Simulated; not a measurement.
# Si3H3ClF: results and run times by method

Si3H3ClF (SMILES F[Si](=[SiH+])[SiH2]Cl) has 8 atoms, and is taken here with a charge of +1 and with spin multiplicity 1. A run at the r²SCAN-D4/def2-SVP level (101 basis functions) finished in 1.1 s, on 2 threads of an Intel Xeon 6975P-C (Granite Rapids). Every run below took under ten seconds.

Neighbour distances: Si–Cl 2.01 Å, Si–Si 2.33 to 2.40 Å, Si–F 1.61 Å, Si–H 1.47 to 1.50 Å. Single points, run with an electronic-structure code. Each one ran with 2 threads of an Intel Xeon 6975P-C (Granite Rapids).
- r²SCAN-D4 (def2-SVP, 101 functions; no search from other starts): 1.1 s; energy −1429.39171 hartree, HOMO–LUMO gap 1.87 eV
- HF (STO-3G, 44 functions): 0.14 s; energy −1411.00465 hartree

No ratio is drawn from the two times, since the runs differ in settings.

The r²SCAN-D4/def2-SVP run was launched with `dft run input.yaml --threads 2 --pin off --max-ram 4350MiB --events-out events.jsonl --progress --plain --runs-dir runs`.

Each time is the wall time of a single run on a host shared with other jobs, which makes it rough. The program was a development build of December 2026, and later builds may differ in speed. Unless noted, its times include a search for a lower state from other starts. Results belong to these settings; their convergence is not shown here.
